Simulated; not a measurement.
# Ti23FeO48 at 2 levels of theory: results, times and hardware

The system is a supercell of composition Ti23FeO48 with a charge of −2 per cell. A run at the HSE06 level (72 atoms, 1×1×1 shifted k mesh) finished in 18 s, on one NVIDIA GB200 GPU and 8 threads of an Arm Neoverse V2. Every run below took under a minute.

Cell: 72 atoms, edges of 9.183, 9.183 and 8.817 Å, angles of 90°, 10.33 Å³ per atom. Single point with forces, populations and analysis of states, computed with an electronic-structure code. Settings: plane waves to 420 eV with PAW; a 1×1×1 shifted k mesh; no spin polarisation; symmetry off. HSE06 took 18 s on one NVIDIA GB200 GPU and 8 threads of an Arm Neoverse V2. Result: gap 1.61 eV, largest force 1.562 eV/Å.

The forces show that the atoms are well away from equilibrium.

Starting cell: 72 atoms, edges of 9.183, 9.183 and 8.817 Å, angles of 90°, 10.33 Å³ per atom. Its atoms' positions may differ from those above. Relaxation of the atoms, computed with an electronic-structure code. Further output: populations. Settings: plane waves to 420 eV with PAW; a 1×1×1 shifted k mesh; no spin polarisation; symmetry off. PBEsol took 6.6 s on one NVIDIA GB200 GPU and 8 threads of an Arm Neoverse V2. Result: gap 0.49 eV.

The HSE06 run was launched with `dft run in.yaml --threads 8 --pin off --max-ram 118750MiB --runs-dir r --events-out ev --progress --plain --backend cuda --devices 0, --max-vram 170GiB`.

Each time is the wall time of a single run on a shared host, where other jobs can slow it. Other jobs may have used the GPU too. The program was a development build of December 2026, and later builds may differ in speed. Gaps lie between the cell's highest filled and lowest empty level on the k mesh. The 1×1×1 mesh is coarse, and a denser one would cost more. The results hold for the settings shown, and need not be converged.
